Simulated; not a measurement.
# BNOF: results and run times by method

BNOF has 4 atoms, and is taken here with a charge of −1 and with spin multiplicity 1. A run at the CCSD(T)/def2-TZVPPD level (154 basis functions) needed 1.7 min, on 1 thread of an AMD EPYC (Zen 3). Every run below took under five minutes.

Neighbour distances: B–F 1.38 Å, B–O 1.34 Å, B–N 1.37 Å. Single points, computed with an electronic-structure code. Hardware for each run: 1 thread of an AMD EPYC (Zen 3).
- PBE0 (def2-TZVPD, 154 functions; also forces): 8.4 s; energy −254.54131 hartree, HOMO–LUMO gap 4.00 eV
- CCSD(T) (def2-TZVPPD, 154 functions; 4 frozen orbitals): 1.7 min; energy −254.37985 hartree, correlation energy −0.83074 hartree

No ratio is drawn from the two times, since the runs differ in settings.

The CCSD(T)/def2-TZVPPD run was launched with `dft run input.yaml --threads 1 --pin off --max-ram 2610MiB --events-out events.jsonl --progress --plain --runs-dir runs`.

Each time is the wall time of a single run on a host shared with other jobs, which makes it rough. The program was a development build of December 2026, and later builds may differ in speed. Unless noted, its times include a search for a lower state from other starts. The results hold for the settings shown, and need not be converged.
